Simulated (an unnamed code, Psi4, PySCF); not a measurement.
# BHOF2: results and run times by method

BHOF2 has 5 atoms, and is taken here as neutral and with spin multiplicity 1. A run at the CCSD(T)/def2-QZVPP level (258 basis functions) took 2.6 s in the unnamed code, on one NVIDIA H100 GPU and 4 threads of an AMD EPYC 7R13 (Zen 3).

Neighbour distances: B–F 1.32 to 1.33 Å, B–O 1.35 Å, O–H 0.96 Å. The geometry need not be a minimum. Single points, computed with the unnamed code.

| Method | Basis | Energy (hartree) | Correlation energy (hartree) | HOMO–LUMO gap (eV) | Wall time | Hardware | Notes |
| --- | --- | --- | --- | --- | --- | --- | --- |
| LDA | def2-TZVPP (138 functions) | −298.59991 | – | – | 0.65 s | 2 threads, Intel Xeon Platinum 8259CL (Cascade Lake) |  |
| PBE-D4 | def2-TZVPP (138 functions) | −300.37002 | – | – | 1.5 s | 2 threads, Intel Xeon Platinum 8259CL (Cascade Lake) |  |
| B97M-V | def2-TZVPP (138 functions) | −300.59410 | – | – | 4.5 s | 2 threads, Intel Xeon Platinum 8259CL (Cascade Lake) |  |
| r²SCAN-D4 | def2-TZVPP (138 functions) | −300.54544 | – | – | 2.1 s | 2 threads, Intel Xeon Platinum 8259CL (Cascade Lake) |  |
| HF | STO-3G (21 functions) | −295.03669 | – | – | 0.10 s | 2 threads, Intel Xeon Platinum 8259CL (Cascade Lake) |  |
| B3LYP-D4 | def2-TZVPP (138 functions) | −300.68687 | – | – | 2.4 s | 2 threads, Intel Xeon Platinum 8259CL (Cascade Lake) |  |
| PBE0-D4 | def2-TZVPP (138 functions) | −300.37480 | – | 11.07 | 2.3 s | 2 threads, Intel Xeon Platinum 8259CL (Cascade Lake) |  |
| ωB97M-V | def2-TZVPP (138 functions) | −300.60336 | – | – | 3.5 s | 2 threads, Intel Xeon Platinum 8259CL (Cascade Lake) |  |
| B2PLYP | def2-TZVPP (138 functions) | −300.50721 | – | – | 2.2 s | 2 threads, Intel Xeon Platinum 8259CL (Cascade Lake) | 4 frozen orbitals |
| MP2 | def2-QZVPP (258 functions) | −300.25030 | −0.90117 | – | 6.5 s | 2 threads, Intel Xeon Platinum 8259CL (Cascade Lake) | 4 frozen orbitals |
| RPA@PBE | def2-TZVPP (138 functions) | −300.52784 | −1.23763 | – | 3.0 s | 2 threads, Intel Xeon Platinum 8259CL (Cascade Lake) | 4 frozen orbitals |
| CCSD(T) | def2-TZVPP (138 functions) | −300.19158 | −0.85618 | – | 16 s | 2 threads, Intel Xeon Platinum 8259CL (Cascade Lake) | 4 frozen orbitals |
| CCSD(T) | def2-QZVPP (258 functions) | −300.27776 | −0.92863 | – | 2.6 s | 1 × NVIDIA H100 + 4 threads, AMD EPYC 7R13 (Zen 3) | 4 frozen orbitals |

At the same numerical settings on the same kind of machine, B2PLYP/def2-TZVPP took about 1.5 times as long as PBE-D4/def2-TZVPP, RPA@PBE/def2-TZVPP about 2.0 times and CCSD(T)/def2-TZVPP about 10 times. No ratio to PBE-D4/def2-TZVPP is drawn for MP2/def2-QZVPP or CCSD(T)/def2-QZVPP, since the runs differ in hardware or settings. MP2/def2-QZVPP gives 97 % of the correlation energy of CCSD(T)/def2-QZVPP.

Neighbour distances at the start: B–F 1.32 to 1.33 Å, B–O 1.35 Å, O–H 0.96 Å. Geometry optimisations, run with the unnamed code. Settings: def2-TZVPP (138 functions).

| Method | Energy (hartree) | Correlation energy (hartree) | Dipole (D) | Wall time | Hardware | Notes |
| --- | --- | --- | --- | --- | --- | --- |
| PBE-D4 | −300.37062 | – | 1.96 | 10 s | 2 threads, Arm Neoverse V1 |  |
| r²SCAN-D4 | −300.54547 | – | 1.97 | 18 s | 2 threads, Arm Neoverse V1 |  |
| B3LYP-D4 | −300.68694 | – | 2.01 | 15 s | 2 threads, Arm Neoverse V1 |  |
| B2PLYP | −300.50726 | – | – | 39 s | 2 threads, Arm Neoverse V1 | 4 frozen orbitals |
| MP2 | −300.16181 | −0.82702 | – | 17 s | 2 threads, Arm Neoverse V2 | 4 frozen orbitals |

No ratio to PBE-D4 is drawn for the higher levels, because of different hardware or settings or possibly different numbers of steps.

Neighbour distances: B–F 1.32 to 1.33 Å, B–O 1.35 Å, O–H 0.96 Å. Single points, computed with Psi4 1.11. Settings: def2-SVPD (97 functions).

| Method | Energy (hartree) | Correlation energy (hartree) | HOMO–LUMO gap (eV) | Dipole (D) | Notes |
| --- | --- | --- | --- | --- | --- |
| PBE | −300.02705 | – | 8.21 | 1.95 | also forces |
| r²SCAN | −300.19275 | – | 9.39 | 1.98 |  |
| HF | −298.97611 | – | 17.14 | 2.10 | also forces |
| PBE0 | −300.02915 | – | 10.74 | 2.00 | also forces |
| DSD-PBEP86 | −299.83059 | – | – | – | 4 frozen orbitals; density fitting for correlation |
| MP2 | −299.63585 | −0.65974 | – | – | 4 frozen orbitals |
| MP3 | −299.63581 | −0.65970 | – | – | 4 frozen orbitals |
| CCSD(T) | −299.66087 | −0.68476 | – | – | 4 frozen orbitals |

MP2 gives 96 % of the correlation energy of CCSD(T).

The geometry is the same as just above. Single points, run with PySCF 2.14.0.

| Method | Basis | Energy (hartree) | Correlation energy (hartree) | HOMO–LUMO gap (eV) | Dipole (D) | Notes |
| --- | --- | --- | --- | --- | --- | --- |
| PBE | def2-SVPD (97 functions) | −300.02705 | – | 8.21 | 1.95 |  |
| r²SCAN | def2-SVPD (97 functions) | −300.19275 | – | 9.39 | 1.98 |  |
| PBE0 | def2-SVPD (97 functions) | −300.02915 | – | 10.74 | 2.00 |  |
| B2PLYP | def2-SVPD (97 functions) | −300.10696 | – | – | – | 4 frozen orbitals |
| MP2 | STO-3G (21 functions) | −295.15013 | −0.11342 | – | – | 4 frozen orbitals; also forces |
| CCSD(T) | def2-SVPD (97 functions) | −299.66087 | −0.68476 | – | – | 4 frozen orbitals |

The CCSD(T)/def2-QZVPP run was launched with `dft run in.yaml --threads 4 --pin off --events-out ev --progress --plain --max-ram 41984MiB --backend cuda --devices 0, --max-vram 37GiB`.

Each time is the wall time of a single run on a host shared with other jobs, which makes it rough. Other jobs may have used the GPU too. The times of the unnamed code are those of a development build of December 2026. Unless noted, its times include a search for a lower state from other starts. The results hold for the settings shown, and need not be converged.
